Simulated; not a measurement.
# As4Se3: results and run times by method

As4Se3 has 7 atoms, and is taken here with a charge of +1 and with spin multiplicity 2. A run at the PBE0-D4/def2-SVP level (224 basis functions) needed 38 s, on 4 threads of an Arm Neoverse V1, building on an earlier run. Every run below took under a minute.

Neighbour distances: As–Se 2.38 to 2.46 Å, As–As 2.55 to 2.60 Å. Single points, run with an electronic-structure code. Settings: def2-SVP (224 functions); unrestricted; no search from other starts; started from an earlier run. Each one ran with 4 threads of an Arm Neoverse V1.

| Method | Energy (hartree) | Wall time | Notes |
| --- | --- | --- | --- |
| PBE-D4 | −16143.73783 | 14 s | also forces |
| r²SCAN-D4 | −16146.07838 | 29 s |  |
| PBE0-D4 | −16144.18310 | 38 s |  |

No ratio to PBE-D4 is drawn for r²SCAN-D4 or PBE0-D4, since the runs differ in settings.

The PBE0-D4 run was launched with `dft run in.yaml --threads 4 --pin off --events-out ev --progress --plain --max-ram 6963MiB`.

Times are wall-clock times, each measured once on a host shared with other jobs, which makes it rough. The program was a development build of December 2026, and later builds may differ in speed. The results hold for the settings shown, and need not be converged.
